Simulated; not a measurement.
LiMg63O64 at 2 levels of theory: results, times and hardware

The system is a supercell of composition LiMg63O64 with a charge of +1 per cell. A run at the HSE06 level (128 atoms, 1×1×1 shifted k mesh) finished in 5.6 min, on one NVIDIA GB300 GPU and 8 threads of an Arm Neoverse V2. Every run below took under ten minutes.

Cell: 128 atoms, edges of 11.920 Å, angles of 60°, 9.36 Å³ per atom. Single points with forces, populations and analysis of states, computed with an electronic-structure code. Settings: a 1×1×1 shifted k mesh; spin-polarised; symmetry off. Each run used one NVIDIA GB300 GPU and 8 threads of an Arm Neoverse V2.

Method  Basis        Gap (eV)  Largest force (eV/Å)  Net moment (μB)  Wall time
r²SCAN  PAW, 500 eV  0.10      0.036                 1.97             17 s
HSE06   PAW, 420 eV  0.31      0.167                 2.00             5.6 min

No cost ratio is given, since the runs differ in settings. At one k point in this cell, the results of HSE06 may be off.

The HSE06 run was launched with:
    dft run in.yaml --threads 8 --pin off --max-ram 118750MiB --runs-dir r --events-out ev --progress --plain --backend cuda --devices 0,

Times are wall-clock times, each measured once on a shared host, where other jobs can slow it. Other jobs may have used the GPU too. The times of the program are those of a development build of December 2026. With spin, its times can include a search for a lower state. Gaps lie between the cell's highest filled and lowest empty level on the k mesh. The results hold for the settings shown, and need not be converged.
